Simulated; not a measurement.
# Timings for Ru4: PBE, B2PLYP and more

Ru4 has 4 atoms, and is taken here with a charge of −1 and with spin multiplicity 6, which need not be its ground state. A run at the B2PLYP/def2-TZVPD level (160 basis functions) needed 66 s, on 4 threads of an Arm Neoverse V2, building on an earlier run. Every run below took under five minutes.

Neighbour distances: Ru–Ru 2.30 to 2.94 Å. Single points, computed with an electronic-structure code. Settings: def2-TZVPD (160 functions); unrestricted; no search from other starts; core potential; started from an earlier run. Hardware for each run: 4 threads of an Arm Neoverse V2.

| Method | Energy (hartree) | Wall time | Notes |
| --- | --- | --- | --- |
| LDA | −379.02243 | 7.5 s |  |
| PBE-D4 | −379.75901 | 16 s |  |
| r²SCAN-D4 | −379.75871 | 22 s |  |
| PBE0-D4 | −379.47654 | 24 s |  |
| B2PLYP | −378.99034 | 66 s | no frozen orbitals |

No ratio to PBE-D4 is drawn for r²SCAN-D4, PBE0-D4 or B2PLYP, because of a start from an earlier run. The highest filled level lies above zero in at least one run, where the extra charge is then held only by the finite basis. ⟨S²⟩ of the unrestricted determinant reaches 11.22, against 8.75 for a pure spin state.

The B2PLYP run was launched with `dft run in.yaml --threads 4 --pin off --events-out ev --progress --plain --max-ram 3916MiB`.

Each time is the wall time of a single run on a host shared with other jobs, which makes it rough. The times of the program are those of a development build of December 2026. The results hold for the settings shown, and need not be converged.
